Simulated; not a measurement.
# How long does CCSD(T) take for C2H6B2F4?

C2H6B2F4 (SMILES C[B-]1(F)[F+][B-](C)(F)[F+]1) has 14 atoms, and is taken here as neutral and with spin multiplicity 1. A run at the CCSD(T)/def2-SVP level (142 basis functions) needed 35 s, on 4 threads of an Arm Neoverse V2.

Neighbour distances: B–F 1.33 to 1.56 Å, B–C 1.56 Å, C–H 1.09 Å. Single points, computed with an electronic-structure code. Each run used 4 threads of an Arm Neoverse V2.

| Method | Basis | Energy (hartree) | Correlation energy (hartree) | HOMO–LUMO gap (eV) | Wall time | Notes |
| --- | --- | --- | --- | --- | --- | --- |
| LDA | def2-TZVPP (332 functions) | −525.53736 | – | 8.42 | 2.2 s |  |
| BLYP-D4 | def2-TZVPP (332 functions) | −529.28858 | – | 8.27 | 3.1 s |  |
| B97M-V | def2-TZVPP (332 functions) | −529.26425 | – | 9.07 | 14 s |  |
| r²SCAN-D4 | def2-TZVPP (332 functions) | −529.13918 | – | 9.57 | 7.5 s | also forces |
| HSE06-D4 | def2-TZVPP (332 functions) | −528.80904 | – | 9.97 | 5.5 s |  |
| LC-ωPBE | def2-TZVPP (332 functions) | −529.07421 | – | 15.49 | 4.0 s |  |
| PBE0-D4 | def2-TZVPP (332 functions) | −528.83421 | – | 10.74 | 4.9 s |  |
| B2PLYP | def2-TZVPP (332 functions) | −529.04472 | – | – | 10 s | 8 frozen orbitals |
| MP2 | def2-TZVPP (332 functions) | −528.39288 | −1.55759 | – | 7.0 s | 8 frozen orbitals |
| RPA@PBE | def2-TZVPP (332 functions) | −529.16537 | −2.42107 | – | 11 s | 8 frozen orbitals |
| CCSD(T) | def2-SVP (142 functions) | −527.47133 | −1.27666 | – | 35 s | 8 frozen orbitals |

At the same numerical settings on the same kind of machine, B2PLYP/def2-TZVPP took about 4.6 times as long as LDA/def2-TZVPP, MP2/def2-TZVPP about 3.2 times and RPA@PBE/def2-TZVPP about 4.8 times. No ratio to LDA/def2-TZVPP is drawn for r²SCAN-D4/def2-TZVPP or CCSD(T)/def2-SVP, since the runs differ in settings.

The CCSD(T)/def2-SVP run was launched with `dft run in.yaml --threads 4 --pin off --events-out ev --progress --plain --max-ram 11315MiB`.

Times are wall-clock times, each measured once on a host shared with other jobs, which makes it rough. The times of the program are those of a development build of December 2026. Unless noted, its times include a search for a lower state from other starts. The results hold for the settings shown, and need not be converged.
